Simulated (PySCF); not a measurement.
# C7H7FO at 4 levels of theory: results, times and hardware

C7H7FO (SMILES OCc1ccc(F)cc1) has 16 atoms, and is taken here as neutral and with spin multiplicity 1. An NMR calculation at the PBE0/pcSseg-2 level (422 basis functions) finished in 42 s in PySCF, on 2 threads of an AMD EPYC 9R45 (Zen 5). Every run below took under a minute.

Neighbour distances include: C–F 1.34 Å, C–O 1.41 Å, C–C 1.38 to 1.50 Å, O–H 0.96 Å. NMR calculations, run with PySCF 2.14.0 (with in-house routines). Settings: pcSseg-2 (422 functions); density fitting. Each run used 2 threads of an AMD EPYC 9R45 (Zen 5).
- KT3: 48 s; mean C shielding 61.3 ppm, mean H shielding 26.06 ppm, HOMO–LUMO gap 4.58 eV
- B97-2: 35 s; mean C shielding 56.3 ppm, mean H shielding 25.94 ppm, HOMO–LUMO gap 6.18 eV
- PBE0 (also field gradients and fields on a grid): 42 s; mean C shielding 54.4 ppm, mean H shielding 25.79 ppm, HOMO–LUMO gap 6.45 eV
- ωB97X-D: 49 s; mean C shielding 53.2 ppm, mean H shielding 25.90 ppm, HOMO–LUMO gap 9.94 eV

With matching settings and hardware, ωB97X-D took about as long as KT3. No ratio to KT3 is drawn for PBE0, since the runs differ in settings.

Each time is the wall time of a single run on a host shared with other jobs, which makes it rough. The results hold for the settings shown, and need not be converged.
